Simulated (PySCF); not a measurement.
# The cost of calculations on C4H3NO2S

C4H3NO2S (SMILES O=[N+]([O-])c1ccsc1) has 11 atoms, and is taken here as neutral and with spin multiplicity 1. An NMR calculation at the PBE0/pcSseg-2 level (337 basis functions) needed 52 s in PySCF, on 1 thread of an Arm Neoverse V2. Every run below took under a minute.

Neighbour distances include: C–S 1.70 to 1.72 Å, N–O 1.21 Å, C–N 1.45 Å, C–C 1.37 to 1.42 Å. NMR calculations, run with PySCF 2.14.0 (with in-house routines). Settings: density fitting. Each run used 1 thread of an Arm Neoverse V2.
- BP86 (pcSseg-1, 158 functions): 20 s; mean C shielding 43.5 ppm, mean H shielding 23.76 ppm, HOMO–LUMO gap 3.54 eV
- BHandHLYP (pcSseg-1, 158 functions): 13 s; mean C shielding 41.9 ppm, mean H shielding 23.62 ppm, HOMO–LUMO gap 7.36 eV
- PBE0 (pcSseg-1, 158 functions): 14 s; mean C shielding 45.6 ppm, mean H shielding 23.55 ppm, HOMO–LUMO gap 5.49 eV
- PBE0 (pcSseg-2, 337 functions): 52 s; mean C shielding 41.2 ppm, mean H shielding 23.32 ppm, HOMO–LUMO gap 5.39 eV
- WP04 (pcSseg-1, 158 functions): 14 s; mean C shielding 31.3 ppm, mean H shielding 24.04 ppm, HOMO–LUMO gap 4.23 eV

At the same numerical settings on the same kind of machine, PBE0/pcSseg-1 took about 0.69 times as long as BP86/pcSseg-1. A ratio under one can come from fewer iterations or a quieter host. No ratio to BP86/pcSseg-1 is drawn for PBE0/pcSseg-2, since the runs differ in settings.

Each time is the wall time of a single run on a shared host, where other jobs can slow it. The results hold for the settings shown, and need not be converged.
